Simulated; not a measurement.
# C3H10SSeSi: results and run times by method

C3H10SSeSi (SMILES CCS[SiH](C)[SeH]) has 16 atoms, and is taken here as neutral and with spin multiplicity 1. A run at the CCSD(T)/def2-SVP level (160 basis functions) took 49 s, on 4 threads of an Arm Neoverse V1. Every run below took under a minute.

Neighbour distances include: Si–Se 2.31 Å, Si–S 2.15 Å, C–S 1.85 Å, Si–C 1.88 Å. Single points, run with an electronic-structure code. Hardware for each run: 4 threads of an Arm Neoverse V1.

| Method | Basis | Energy (hartree) | Correlation energy (hartree) | HOMO–LUMO gap (eV) | Dipole (D) | Wall time | Notes |
| --- | --- | --- | --- | --- | --- | --- | --- |
| PBE0 | def2-SVPD (232 functions) | −3208.37681 | – | 6.54 | 0.41 | 9.0 s | also forces |
| MP2 | def2-TZVPP (365 functions) | −3206.98016 | −1.10845 | – | – | 13 s | 22 frozen orbitals |
| CCSD(T) | def2-SVP (160 functions) | −3206.20858 | −1.00654 | – | – | 49 s | 22 frozen orbitals |

No ratio to PBE0/def2-SVPD is drawn for MP2/def2-TZVPP or CCSD(T)/def2-SVP, since the runs differ in settings.

Another geometry was used too. Neighbour distances include: Si–Se 2.31 Å, Si–S 2.14 Å, C–S 1.84 Å, Si–C 1.89 Å. Single point, computed with an electronic-structure code. Settings: def2-SVP (160 functions); no search from other starts. r²SCAN-D4 took 2.6 s on 4 threads of an Arm Neoverse V1. Result: energy −3208.91251 hartree.

The CCSD(T)/def2-SVP run was launched with `dft run input.yaml --threads 4 --pin off --max-ram 7830MiB --events-out events.jsonl --progress --plain --runs-dir runs`.

Times are wall-clock times, each measured once on a host shared with other jobs, which makes it rough. The program was a development build of December 2026, and later builds may differ in speed. Unless noted, its times include a search for a lower state from other starts. The results hold for the settings shown, and need not be converged.
